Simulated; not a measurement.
# The cost of calculations on GeSiH5SOF

GeSiH5SOF (SMILES F[SiH](S)[O][GeH3]) has 10 atoms, and is taken here as neutral and with spin multiplicity 1. A run at the CCSD(T)/def2-TZVPP level (264 basis functions) finished in 5.3 min, on 4 threads of an Arm Neoverse V2. Every run below took under ten minutes.

Neighbour distances include: Ge–O 1.79 Å, Si–S 2.12 Å, Si–F 1.60 Å, Si–O 1.61 Å. Single points, computed with an electronic-structure code. Each run used 4 threads of an Arm Neoverse V2.

| Method | Basis | Energy (hartree) | Correlation energy (hartree) | HOMO–LUMO gap (eV) | Dipole (D) | Wall time | Notes |
| --- | --- | --- | --- | --- | --- | --- | --- |
| LDA | def2-TZVPP (264 functions) | −2936.13756 | – | 5.22 | – | 1.7 s |  |
| BLYP-D4 | def2-TZVPP (264 functions) | −2943.06998 | – | 5.32 | – | 2.7 s |  |
| B97M-V | def2-TZVPP (264 functions) | −2942.41320 | – | 5.99 | – | 13 s |  |
| r²SCAN-D4 | def2-TZVPP (264 functions) | −2942.89441 | – | 6.00 | 2.26 | 7.0 s | also forces |
| HSE06-D4 | def2-TZVPP (264 functions) | −2942.31298 | – | 6.75 | – | 4.8 s |  |
| LC-ωPBE | def2-TZVPP (264 functions) | −2942.45742 | – | 12.55 | – | 3.6 s |  |
| PBE0-D4 | def2-TZVPP (264 functions) | −2942.33454 | – | 7.54 | – | 4.5 s |  |
| PBE-QIDH | def2-TZVPP (264 functions) | −2941.81614 | – | – | – | 8.0 s | 21 frozen orbitals |
| MP2 | def2-QZVPP (493 functions) | −2940.77098 | −1.37004 | – | – | 31 s | 21 frozen orbitals |
| RPA@PBE | def2-TZVPP (264 functions) | −2940.90432 | −1.66273 | – | – | 7.0 s | 21 frozen orbitals |
| CCSD(T) | def2-TZVPP (264 functions) | −2940.44213 | −1.11337 | – | – | 5.3 min | 21 frozen orbitals |

With matching settings and hardware, PBE-QIDH/def2-TZVPP took about 4.7 times as long as LDA/def2-TZVPP, RPA@PBE/def2-TZVPP about 4.1 times and CCSD(T)/def2-TZVPP about 190 times. No ratio to LDA/def2-TZVPP is drawn for r²SCAN-D4/def2-TZVPP or MP2/def2-QZVPP, since the runs differ in settings.

The CCSD(T)/def2-TZVPP run was launched with `dft run in.yaml --threads 4 --pin off --events-out ev --progress --plain --max-ram 10444MiB`.

Each time is the wall time of a single run on a host shared with other jobs, which makes it rough. The program was a development build of December 2026, and later builds may differ in speed. Unless noted, its times include a search for a lower state from other starts. Results belong to these settings; their convergence is not shown here.
